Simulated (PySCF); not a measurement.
# How long does B3LYP take for C4H5O2?

C4H5O2 (SMILES O=C1C[CH]CO1) has 11 atoms, and is taken here as neutral and with spin multiplicity 2. A run at the B3LYP-D3(BJ)/def2-TZVP level (216 basis functions) finished in 22 s in PySCF, on 1 thread of an Arm Neoverse V2.

Neighbour distances: C–O 1.19 to 1.42 Å, C–C 1.48 to 1.52 Å, C–H 1.09 to 1.11 Å. Single points, computed with PySCF 2.14.0 (with in-house routines). Settings: def2-TZVP (216 functions); unrestricted; density fitting. Each one ran with 1 thread of an Arm Neoverse V2.

| Method | Energy (hartree) | Dipole (D) | Wall time |
| --- | --- | --- | --- |
| LDA | −303.46374 | 4.28 | 21 s |
| BLYP-D3(BJ) | −305.87798 | 4.24 | 26 s |
| HF | −304.19592 | 4.98 | 9.7 s |
| B3LYP-D3(BJ) | −305.96779 | 4.43 | 22 s |
| HSE06 | −305.63633 | 4.42 | 34 s |
| PBE0-D3(BJ) | −305.61661 | 4.41 | 23 s |

On like hardware and at like settings, PBE0-D3(BJ) took about 1.1 times as long as LDA.

Times are wall-clock times, each measured once on a host shared with other jobs, which makes it rough. Results belong to these settings; their convergence is not shown here.
